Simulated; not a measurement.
# The cost of calculations on C8H18GeN2

C8H18GeN2 has 29 atoms, and is taken here as neutral and with spin multiplicity 1. A run at the CCSD(T)/def2-SVP level (262 basis functions) took 16 s, on one NVIDIA H100 GPU and 2 threads of an AMD EPYC 7R13 (Zen 3), building on an earlier run. Every run below took under a minute.

Neighbour distances include: Ge–N 1.85 to 1.87 Å, Ge–C 1.95 to 1.96 Å, C–N 1.45 Å, C–C 1.35 Å. Single points, run with an electronic-structure code. Settings: no search from other starts. Each one ran with one NVIDIA H100 GPU and 2 threads of an AMD EPYC 7R13 (Zen 3).

| Method | Basis | Energy (hartree) | Correlation energy (hartree) | HOMO–LUMO gap (eV) | Wall time | Notes |
| --- | --- | --- | --- | --- | --- | --- |
| PBE-D4 | def2-SVP (262 functions) | −2500.70622 | – | 2.94 | 5.5 s | started from an earlier run |
| r²SCAN-D4 | def2-TZVP (466 functions) | −2502.03339 | – | 3.29 | 7.5 s | density fitting; started from an earlier run |
| HF | STO-3G (86 functions) | −2468.92552 | – | 14.54 | 3.9 s |  |
| PBE0-D4 | def2-SVP (262 functions) | −2500.82074 | – | 5.25 | 3.8 s | started from an earlier run |
| MP2 | def2-TZVP (466 functions) | −2499.77377 | −1.99224 | – | 6.5 s | 19 frozen orbitals; started from an earlier run |
| RPA@PBE | def2-TZVP (466 functions) | −2500.89115 | −3.23836 | – | 7.0 s | 19 frozen orbitals; started from an earlier run |
| CCSD(T) | def2-SVP (262 functions) | −2498.91538 | −1.85669 | – | 16 s | 19 frozen orbitals; started from an earlier run |

No ratio to PBE-D4/def2-SVP is drawn for the higher levels, because of different settings or a start from an earlier run.

The CCSD(T)/def2-SVP run was launched with `dft run in.yaml --threads 2 --pin off --events-out ev --progress --plain --max-ram 32768MiB --backend cuda --devices 0, --max-vram 18GiB`.

Times are wall-clock times, each measured once on a host shared with other jobs, which makes it rough. Other jobs may have used the GPU too. The times of the program are those of a development build of December 2026. Results belong to these settings; their convergence is not shown here.
